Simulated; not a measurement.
# What HF and r²SCAN cost for BGeH5O

BGeH5O has 8 atoms, and is taken here as neutral and with spin multiplicity 1. A run at the r²SCAN-D4/def2-SVP level (85 basis functions) needed 2.1 s, on 1 thread of an Arm Neoverse V2. Every run below took under ten seconds.

Neighbour distances: Ge–O 1.73 Å, B–O 1.32 Å, Ge–H 1.69 Å, B–H 1.18 Å. No bond of normal length joins BGeH3O, H and H, which come within 0.80 Å. Single points, run with an electronic-structure code. Each one ran with 1 thread of an Arm Neoverse V2.

| Method | Basis | Energy (hartree) | Wall time | Notes |
| --- | --- | --- | --- | --- |
| r²SCAN-D4 | def2-SVP (85 functions) | −2179.65305 | 2.1 s | no search from other starts |
| HF | STO-3G (33 functions) | −2152.83132 | 0.18 s |  |

No cost ratio is given, since the runs differ in settings.

The r²SCAN-D4/def2-SVP run was launched with `dft run input.yaml --threads 1 --pin off --max-ram 2610MiB --events-out events.jsonl --progress --plain --runs-dir runs`.

Each time is the wall time of a single run on a shared host, where other jobs can slow it. The program was a development build of December 2026, and later builds may differ in speed. Unless noted, its times include a search for a lower state from other starts. Results belong to these settings; their convergence is not shown here.
